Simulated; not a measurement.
# How long does r²SCAN take for C2H4BF3O?

C2H4BF3O (SMILES FCOCB(F)F) has 11 atoms, and is taken here as neutral and with spin multiplicity 1. A run at the r²SCAN-D4/def2-SVP level (118 basis functions) finished in 2.2 s, on 2 threads of an Arm Neoverse V2.

Neighbour distances include: C–F 1.38 Å, C–O 1.37 to 1.43 Å, B–F 1.31 Å, B–C 1.59 Å. Single points, run with an electronic-structure code. Hardware for each run: 2 threads of an Arm Neoverse V2.

| Method | Basis | Energy (hartree) | HOMO–LUMO gap (eV) | Wall time | Notes |
| --- | --- | --- | --- | --- | --- |
| r²SCAN-D4 | def2-SVP (118 functions) | −477.73823 | 6.46 | 2.2 s | no search from other starts |
| HF | STO-3G (39 functions) | −469.58614 | – | 0.18 s |  |

No cost ratio is given, since the runs differ in settings.

The r²SCAN-D4/def2-SVP run was launched with `dft run input.yaml --threads 2 --pin off --max-ram 5220MiB --events-out events.jsonl --progress --plain --runs-dir runs`.

Times are wall-clock times, each measured once on a shared host, where other jobs can slow it. The program was a development build of December 2026, and later builds may differ in speed. Unless noted, its times include a search for a lower state from other starts. Results belong to these settings; their convergence is not shown here.
